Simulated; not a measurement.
# The cost of calculations on CHAlN

CHAlN has 4 atoms, and is taken here as neutral and with spin multiplicity 2. A run at the CCSD(T)/def2-QZVPP level (214 basis functions) took 82 s, on 4 threads of an Arm Neoverse V2.

Neighbour distances: Al–N 2.01 Å, Al–C 2.16 Å, C–N 1.22 Å, C–H 1.10 Å. Single points, computed with an electronic-structure code.

| Method | Basis | Energy (hartree) | Correlation energy (hartree) | Wall time | Hardware | Notes |
| --- | --- | --- | --- | --- | --- | --- |
| PBE | cc-pVDZ (51 functions) | −335.57394 | – | 1.7 s | 1 thread, Arm Neoverse V2 | unrestricted |
| B97M-V | cc-pVDZ (51 functions) | −335.75532 | – | 6.0 s | 1 thread, Arm Neoverse V2 | unrestricted |
| r²SCAN | cc-pVDZ (51 functions) | −335.73838 | – | 3.4 s | 1 thread, Arm Neoverse V2 | unrestricted |
| HF | cc-pVDZ (51 functions) | −334.76480 | – | 0.96 s | 1 thread, Arm Neoverse V2 | unrestricted |
| B3LYP | cc-pVDZ (51 functions) | −335.84225 | – | 1.6 s | 1 thread, Arm Neoverse V2 | unrestricted |
| PBE0 | cc-pVDZ (51 functions) | −335.59619 | – | 1.7 s | 1 thread, Arm Neoverse V2 | unrestricted |
| ωB97M-V | cc-pVDZ (51 functions) | −335.78102 | – | 6.5 s | 1 thread, Arm Neoverse V2 | unrestricted |
| B2PLYP | cc-pVDZ (51 functions) | −335.61219 | – | 2.3 s | 1 thread, Arm Neoverse V2 | 7 frozen orbitals; unrestricted |
| RPA@PBE | cc-pVDZ (51 functions) | −335.27169 | −0.53080 | 2.4 s | 1 thread, Arm Neoverse V2 | 7 frozen orbitals; unrestricted |
| MRCISD+Q(9,9) | cc-pVDZ (51 functions) | −335.12464 | – | 14 s | 1 thread, Arm Neoverse V2 | frozen core; restricted open-shell |
| CCSD(T) | cc-pVDZ (51 functions) | −335.13600 | −0.37120 | 7.5 s | 1 thread, Arm Neoverse V2 | no frozen orbitals; unrestricted |
| CCSD(T) | def2-TZVPP (118 functions) | −335.23170 | −0.43121 | 18 s | 1 × NVIDIA H100 + 2 threads, AMD EPYC 7R13 (Zen 3) | 7 frozen orbitals; unrestricted |
| CCSD(T) | def2-QZVPP (214 functions) | −335.26552 | −0.45458 | 82 s | 4 threads, Arm Neoverse V2 | 7 frozen orbitals; unrestricted |
| CCSDT(Q) | cc-pVDZ (51 functions) | −335.12862 | −0.36382 | 46 s | 1 thread, Arm Neoverse V2 | 7 frozen orbitals; unrestricted |

No ratio to PBE/cc-pVDZ is drawn for the higher levels, because of different hardware or settings or searches for a lower state.

Another geometry was used too. Neighbour distances: Al–N 2.02 Å, Al–C 2.16 Å, C–N 1.25 Å, C–H 1.05 Å. The geometry need not be a minimum. Single points, run with an electronic-structure code. Settings: cc-pVDZ (51 functions); unrestricted. Hardware for each run: 1 thread of an Arm Neoverse V2.

| Method | Energy (hartree) | Correlation energy (hartree) | Wall time | Notes |
| --- | --- | --- | --- | --- |
| PBE | −335.57060 | – | 1.4 s |  |
| MP2 | −335.08254 | −0.32200 | 1.2 s | 7 frozen orbitals; also forces |

No cost ratio is given, since the runs differ in settings.

The CCSD(T)/def2-QZVPP run was launched with `dft run in.yaml --threads 4 --pin off --events-out ev --progress --plain --max-ram 9574MiB`.

Times are wall-clock times, each measured once on a host shared with other jobs, which makes it rough. Other jobs may have used the GPU too. The program was a development build of December 2026, and later builds may differ in speed. Unless noted, its times include a search for a lower state from other starts. The results hold for the settings shown, and need not be converged.
